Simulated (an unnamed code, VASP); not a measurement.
# MgSnP2 at 4 levels of theory: results, times and hardware

The system is a crystal of composition MgSnP2. A run at the HSE06 level (4 atoms, 6×6×2 k mesh) needed 73 min in VASP, with 1 MPI rank on an AMD EPYC (Zen 3).

Cell: 4 atoms, space group P3m1, edges of 4.135, 4.135 and 6.794 Å, angles of 90°, 90° and 120°, 25.15 Å³ per atom. Single points with forces and stress, computed with VASP 6.6.1. Settings: no spin polarisation.
- PBE (plane waves to 520 eV with PAW (Mg, P, Sn_d); 6×6×4 mesh; also fields on a grid): 54 s with 1 MPI rank on an Intel Xeon Platinum 8488C (Sapphire Rapids); no gap, pressure 1.3 GPa, largest force 0.188 eV/Å
- r²SCAN (plane waves to 660 eV with PAW (Mg, P, Sn_d); 6×6×4 mesh): 2.4 min with 1 MPI rank on an Intel Xeon; no gap, pressure −0.1 GPa, largest force 0.014 eV/Å
- HSE06 (plane waves to 520 eV with PAW (Mg, P, Sn_d); 6×6×2 mesh; also fields on a grid): 73 min with 1 MPI rank on an AMD EPYC (Zen 3); gap 0.31 eV, pressure −0.5 GPa, largest force 0.074 eV/Å

No ratio to PBE is drawn for r²SCAN or HSE06, since the runs differ in hardware and settings. The times of r²SCAN and HSE06 include a first step with PBE, which took 45 s and 47 s.

Starting cell: 8 atoms, space group P3m1, edges of 4.283, 4.283 and 12.280 Å, angles of 90°, 90° and 120°, 24.39 Å³ per atom. Relaxation of cell and atoms, run with the unnamed code. Settings: plane waves to 500 eV with PAW; a 6×6×2 k mesh; no spin polarisation; r²SCAN+rVV10. Result: relaxed volume 24.46 Å³/atom, no gap.

Each step of the HSE06 run was launched with `mpirun -np 1 vasp_std > vasp.out`.

Each time is the wall time of a single run on a host shared with other jobs, which makes it rough. Gaps are read on the k mesh, which can miss the band edges. Results belong to these settings; their convergence is not shown here.
